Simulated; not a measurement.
# C4H8Br2MnN2 at 3 levels of theory: results, times and hardware

C4H8Br2MnN2 has 17 atoms, and is taken here with a charge of +1 and with spin multiplicity 5, which need not be its ground state. A run at the PBE0-D4/def2-TZVP level (375 basis functions) finished in 5.0 min, on 4 threads of an Arm Neoverse V2. Every run below took under ten minutes.

Neighbour distances include: Mn–Br 2.37 Å, Mn–N 2.13 Å, C–N 1.31 to 1.45 Å, C–C 1.45 Å. Single points, run with an electronic-structure code. Settings: def2-TZVP (375 functions); unrestricted; no search from other starts. Each one ran with 4 threads of an Arm Neoverse V2.
- PBE-D4 (started from an earlier run): 29 s; energy −6564.71056 hartree
- r²SCAN-D4 (started from an earlier run): 65 s; energy −6565.83836 hartree
- PBE0-D4: 5.0 min; energy −6564.90426 hartree

No ratio to PBE-D4 is drawn for r²SCAN-D4 or PBE0-D4, because of different settings or a start from an earlier run. ⟨S²⟩ of the unrestricted determinant reaches 6.42, against 6.00 for a pure spin state.

The PBE0-D4 run was launched with `dft run in.yaml --threads 4 --pin off --events-out ev --progress --plain --max-ram 9574MiB`.

Each time is the wall time of a single run on a shared host, where other jobs can slow it. The program was a development build of December 2026, and later builds may differ in speed. The results hold for the settings shown, and need not be converged.
